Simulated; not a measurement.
# What PBEsol and HSE06 cost for In31BiP32

The system is a supercell of composition In31BiP32. A run at the HSE06 level (64 atoms, 1×1×1 shifted k mesh) took 29 s, on one NVIDIA GB200 GPU and 8 threads of an Arm Neoverse V2. Every run below took under a minute.

Cell: 64 atoms, edges of 11.756 Å, angles of 90°, 25.39 Å³ per atom. Single point with forces, populations and analysis of states, run with an electronic-structure code. Settings: plane waves to 420 eV with PAW; a 1×1×1 shifted k mesh; no spin polarisation; symmetry off. HSE06 took 29 s on one NVIDIA GB200 GPU and 8 threads of an Arm Neoverse V2. Result: gap 1.72 eV, largest force 0.071 eV/Å.

Starting cell: 64 atoms, edges of 11.756 Å, angles of 90°, 25.39 Å³ per atom. Its atoms' positions may differ from those above. Relaxation of the atoms, computed with an electronic-structure code. Further output: populations. Settings: plane waves to 420 eV with PAW; a 1×1×1 shifted k mesh; no spin polarisation; symmetry off. PBEsol took 4.5 s on one NVIDIA GB200 GPU and 8 threads of an Arm Neoverse V2. Result: gap 1.10 eV.

The HSE06 run was launched with `dft run in.yaml --threads 8 --pin off --max-ram 118750MiB --runs-dir r --events-out ev --progress --plain --backend cuda --devices 0, --max-vram 170GiB`.

Times are wall-clock times, each measured once on a shared host, where other jobs can slow it. Other jobs may have used the GPU too. The times of the program are those of a development build of December 2026. Gaps lie between the cell's highest filled and lowest empty level on the k mesh. The results hold for the settings shown, and need not be converged.
